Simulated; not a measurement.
# How long does CCSD(T) take for AlSiH2O2Cl?

AlSiH2O2Cl has 7 atoms, and is taken here as neutral and with spin multiplicity 1. A run at the CCSD(T)/def2-SVP level (92 basis functions) took 17 s, on 1 thread of an AMD EPYC (Zen 3).

Neighbour distances include: Al–Cl 2.12 Å, Al–Si 2.70 Å, Si–O 1.63 to 1.82 Å, Al–O 1.81 to 1.94 Å. Single points, computed with an electronic-structure code. Each run used 1 thread of an AMD EPYC (Zen 3).
- PBE0 (def2-TZVPD, 230 functions; also forces): 37 s; energy −1143.53421 hartree, HOMO–LUMO gap 5.91 eV, dipole 4.47 D
- MP2 (def2-TZVPP, 216 functions; 17 frozen orbitals): 20 s; energy −1142.40053 hartree, correlation energy −0.83835 hartree
- CCSD(T) (def2-SVP, 92 functions; 17 frozen orbitals): 17 s; energy −1141.71583 hartree, correlation energy −0.69387 hartree

No ratio to PBE0/def2-TZVPD is drawn for MP2/def2-TZVPP or CCSD(T)/def2-SVP, since the runs differ in settings.

Another geometry was used too. Neighbour distances include: Al–Cl 2.03 Å, Al–Si 2.60 Å, Si–O 1.58 to 1.81 Å, Al–O 1.80 to 1.93 Å. Single point, run with an electronic-structure code. Settings: def2-SVP (92 functions); no search from other starts. r²SCAN-D4 took 7.0 s on 1 thread of an AMD EPYC (Zen 3). Result: energy −1143.38690 hartree.

The CCSD(T)/def2-SVP run was launched with `dft run input.yaml --threads 1 --pin off --max-ram 2610MiB --events-out events.jsonl --progress --plain --runs-dir runs`.

Each time is the wall time of a single run on a host shared with other jobs, which makes it rough. The program was a development build of December 2026, and later builds may differ in speed. Unless noted, its times include a search for a lower state from other starts. Results belong to these settings; their convergence is not shown here.
